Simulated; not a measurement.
Timings for CH6NS: r²SCAN, CCSD(T) and more

CH6NS (SMILES CS[NH3+]) has 9 atoms, and is taken here with a charge of +1 and with spin multiplicity 1. A run at the CCSD(T)/def2-TZVP level (135 basis functions) finished in 23 s, on 1 thread of an AMD EPYC (Zen 3). Every run below took under a minute.

Neighbour distances: N–S 1.81 Å, C–S 1.79 Å, N–H 1.03 Å, C–H 1.10 Å. Single points, run with an electronic-structure code. Each run used 1 thread of an AMD EPYC (Zen 3).

Method   Basis                       Energy (hartree)  Correlation energy (hartree)  HOMO–LUMO gap (eV)  Wall time  Notes
PBE0     def2-TZVPD (174 functions)  −494.18035        –                             6.03                6.3 s      also forces
CCSD(T)  def2-TZVP (135 functions)   −493.74639        −0.61474                      –                   23 s       7 frozen orbitals

No cost ratio is given, since the runs differ in settings.

Another geometry was used too. Neighbour distances: N–S 1.87 Å, C–S 1.79 Å, N–H 1.03 Å, C–H 1.09 Å. Single point, computed with an electronic-structure code. Settings: def2-SVP (76 functions); no search from other starts. r²SCAN-D4 took 3.9 s on 1 thread of an AMD EPYC (Zen 3). Result: energy −494.09370 hartree.

The CCSD(T)/def2-TZVP run was launched with:
    dft run input.yaml --threads 1 --pin off --max-ram 2610MiB --events-out events.jsonl --progress --plain --runs-dir runs

Times are wall-clock times, each measured once on a host shared with other jobs, which makes it rough. The program was a development build of December 2026, and later builds may differ in speed. Unless noted, its times include a search for a lower state from other starts. Results belong to these settings; their convergence is not shown here.
